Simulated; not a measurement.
# AlOBr at 2 levels of theory: results, times and hardware

The system is a crystal of composition AlOBr. A relaxation of cell and atoms at the r²SCAN+rVV10 level (6 atoms, 8×8×8 k mesh) took 33 s, on 2 threads of an AMD EPYC 9R45 (Zen 5). Every run below took under a minute.

Starting cell: 6 atoms, space group R-3m, edges of 9.804 Å, angles of 19.5°, 15.34 Å³ per atom. Relaxation of cell and atoms, computed with an electronic-structure code. Settings: plane waves to 500 eV with PAW; an 8×8×8 k mesh; no spin polarisation. r²SCAN+rVV10 took 33 s on 2 threads of an AMD EPYC 9R45 (Zen 5). Result: relaxed volume 14.93 Å³/atom, gap 3.21 eV.

Starting cell: 6 atoms, space group R-3m, edges of 7.756 Å, angles of 33.1°, 20.62 Å³ per atom. Relaxation of cell and atoms, computed with an electronic-structure code. Further output: fields on a grid. Settings: plane waves to 420 eV with PAW; a 6×6×6 k mesh; no spin polarisation. PBEsol took 23 s on 2 threads of an AMD EPYC 9R45 (Zen 5). Result: relaxed volume 15.34 Å³/atom, gap 2.53 eV.

The r²SCAN+rVV10 run was launched with `dft run input.yaml --threads 2 --pin off --max-ram 2211MiB --backend cpu --events-out ev --progress --plain --runs-dir out`.

Each time is the wall time of a single run on a host shared with other jobs, which makes it rough. The program was a development build of December 2026, and later builds may differ in speed. Gaps are read on the k mesh, which can miss the band edges. Results belong to these settings; their convergence is not shown here.
